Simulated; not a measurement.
# What HF and r²SCAN cost for C5H9GeN

C5H9GeN (SMILES Cn1ccc[c]1[GeH3]) has 16 atoms, and is taken here as neutral and with spin multiplicity 1. A run at the r²SCAN-D4/def2-SVP level (161 basis functions) took 8.7 s, on 2 threads of an AMD EPYC (Zen 3). Every run below took under ten seconds.

Neighbour distances include: Ge–C 1.92 Å, C–N 1.35 to 1.43 Å, C–C 1.37 to 1.40 Å, Ge–H 1.49 to 1.50 Å. Single points, computed with an electronic-structure code. Hardware for each run: 2 threads of an AMD EPYC (Zen 3).

| Method | Basis | Energy (hartree) | HOMO–LUMO gap (eV) | Wall time | Notes |
| --- | --- | --- | --- | --- | --- |
| r²SCAN-D4 | def2-SVP (161 functions) | −2327.08474 | 5.18 | 8.7 s | no search from other starts |
| HF | STO-3G (57 functions) | −2297.75689 | – | 1.4 s |  |

No cost ratio is given, since the runs differ in settings.

The r²SCAN-D4/def2-SVP run was launched with `dft run input.yaml --threads 2 --pin off --max-ram 5220MiB --events-out events.jsonl --progress --plain --runs-dir runs`.

Times are wall-clock times, each measured once on a host shared with other jobs, which makes it rough. The program was a development build of December 2026, and later builds may differ in speed. Unless noted, its times include a search for a lower state from other starts. Results belong to these settings; their convergence is not shown here.
